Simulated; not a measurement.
Zn5Ga3N3O5 at 2 levels of theory: results, times and hardware

The system is a periodic cell of composition Zn5Ga3N3O5. A run at the r²SCAN level (96 atoms, 1×1×1 shifted k mesh) needed 15 s, on one NVIDIA H100 GPU and 4 threads of an AMD EPYC 7R13 (Zen 3). Every run below took under a minute.

Cell: 96 atoms, space group P1, edges of 9.672, 11.180 and 10.462 Å, angles of 90°, 11.78 Å³ per atom. Single point with forces, populations and analysis of states, run with an electronic-structure code. Settings: plane waves to 500 eV with PAW; a 1×1×1 shifted k mesh; no spin polarisation; symmetry off. r²SCAN took 15 s on one NVIDIA H100 GPU and 4 threads of an AMD EPYC 7R13 (Zen 3). Result: gap 1.05 eV, largest force 0.249 eV/Å.

Starting cell: 96 atoms, space group P1, edges of 9.636, 11.127 and 10.407 Å, angles of 90°, 11.62 Å³ per atom. Relaxation of the atoms and part of the cell, computed with an electronic-structure code. Further output: populations. Settings: plane waves to 420 eV with PAW; a 1×1×1 shifted k mesh; no spin polarisation; symmetry off. PBEsol took 48 s on one NVIDIA H100 GPU and 4 threads of an AMD EPYC 7R13 (Zen 3). Result: relaxed volume 11.78 Å³/atom, gap 0.81 eV.

The r²SCAN run was launched with:
    dft run in.yaml --threads 4 --pin off --max-ram 42750MiB --runs-dir r --events-out ev --progress --plain --backend cuda --devices 0, --max-vram 37GiB

Times are wall-clock times, each measured once on a host shared with other jobs, which makes it rough. Other jobs may have used the GPU too. The times of the program are those of a development build of December 2026. Gaps are read on the k mesh, which can miss the band edges. Results belong to these settings; their convergence is not shown here.
